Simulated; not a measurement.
# Si3H3O at 2 levels of theory: results, times and hardware

Si3H3O (SMILES [Si]O[Si][SiH3]) has 7 atoms, and is taken here as neutral and with spin multiplicity 2. A run at the r²SCAN-D4/def2-SVP level (83 basis functions) needed 3.6 s, on 2 threads of an AMD EPYC 7R43 (Zen 3). Every run below took under ten seconds.

Neighbour distances: Si–Si 2.28 Å, Si–O 1.59 to 1.67 Å, Si–H 1.48 Å. Single points, computed with an electronic-structure code. Settings: unrestricted. Hardware for each run: 2 threads of an AMD EPYC 7R43 (Zen 3).
- r²SCAN-D4 (def2-SVP, 83 functions; no search from other starts): 3.6 s; energy −944.99573 hartree
- HF (STO-3G, 35 functions): 0.89 s; energy −932.32065 hartree

No cost ratio is given, since the runs differ in settings.

The r²SCAN-D4/def2-SVP run was launched with `dft run input.yaml --threads 2 --pin off --max-ram 4350MiB --events-out events.jsonl --progress --plain --runs-dir runs`.

Times are wall-clock times, each measured once on a shared host, where other jobs can slow it. The times of the program are those of a development build of December 2026. Unless noted, its times include a search for a lower state from other starts. The results hold for the settings shown, and need not be converged.
